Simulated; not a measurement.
# How long does CCSD(T) take for BGeH4Cl?

BGeH4Cl has 7 atoms, and is taken here as neutral and with spin multiplicity 1. A run at the CCSD(T)/def2-TZVPP level (177 basis functions) needed 73 s, on 2 threads of an Arm Neoverse V1.

Neighbour distances: B–Ge 2.07 Å, B–Cl 1.75 Å, Ge–H 1.58 Å, B–H 1.20 Å. No bond of normal length joins BGeH2Cl, H and H, which come within 0.80 Å. Single points, computed with an electronic-structure code. Settings: def2-TZVPP (177 functions). Each one ran with 2 threads of an Arm Neoverse V1.

| Method | Energy (hartree) | Correlation energy (hartree) | HOMO–LUMO gap (eV) | Wall time | Notes |
| --- | --- | --- | --- | --- | --- |
| PBE-D4 | −2563.88625 | – | – | 2.5 s |  |
| r²SCAN-D4 | −2564.37296 | – | – | 6.0 s |  |
| B3LYP-D4 | −2564.51353 | – | – | 3.8 s |  |
| PBE0-D4 | −2563.98214 | – | 4.81 | 3.6 s |  |
| ωB97M-V | −2564.26621 | – | – | 13 s |  |
| CCSD(T) | −2562.46890 | −0.62600 | – | 73 s | 15 frozen orbitals |

On like hardware and at like settings, r²SCAN-D4 took about 2.4 times as long as PBE-D4, ωB97M-V about 5.0 times and CCSD(T) about 29 times.

The CCSD(T) run was launched with `dft run in.yaml --threads 2 --pin off --events-out ev --progress --plain --max-ram 4352MiB`.

Each time is the wall time of a single run on a shared host, where other jobs can slow it. The times of the program are those of a development build of December 2026. Unless noted, its times include a search for a lower state from other starts. The results hold for the settings shown, and need not be converged.
